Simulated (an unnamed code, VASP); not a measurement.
# How long does r²SCAN take for ScRh3P4?

The system is a crystal of composition ScRh3P4. A relaxation of cell and atoms at the r²SCAN+rVV10 level (8 atoms, 6×6×4 k mesh) needed 2.0 min in the unnamed code, on 4 threads of an Intel Xeon Platinum 8259CL (Cascade Lake).

Starting cell: 8 atoms, space group P4/mmm, edges of 3.948, 3.948 and 7.901 Å, angles of 90°, 15.39 Å³ per atom. Relaxation of cell and atoms, run with the unnamed code. Settings: plane waves to 500 eV with PAW; a 6×6×4 k mesh; no spin polarisation. r²SCAN+rVV10 took 2.0 min on 4 threads of an Intel Xeon Platinum 8259CL (Cascade Lake). Result: relaxed volume 15.59 Å³/atom, no gap.

The cell is the same as at the start above. Single point with forces and stress, run with VASP 6.6.1. Settings: plane waves to 500 eV with PAW (P, Rh_pv, Sc_sv); a 6×6×4 k mesh; no spin polarisation; PBEsol. Result: no gap, pressure 0.1 GPa, largest force 0.019 eV/Å.

The r²SCAN+rVV10 run was launched with `dft run input.yaml --threads 4 --pin off --max-ram 4608MiB --backend cpu --events-out ev --progress --plain --runs-dir out`.

Each time is the wall time of a single run on a host shared with other jobs, which makes it rough. The unnamed code was a development build of December 2026, and later builds may differ in speed. The results hold for the settings shown, and need not be converged.
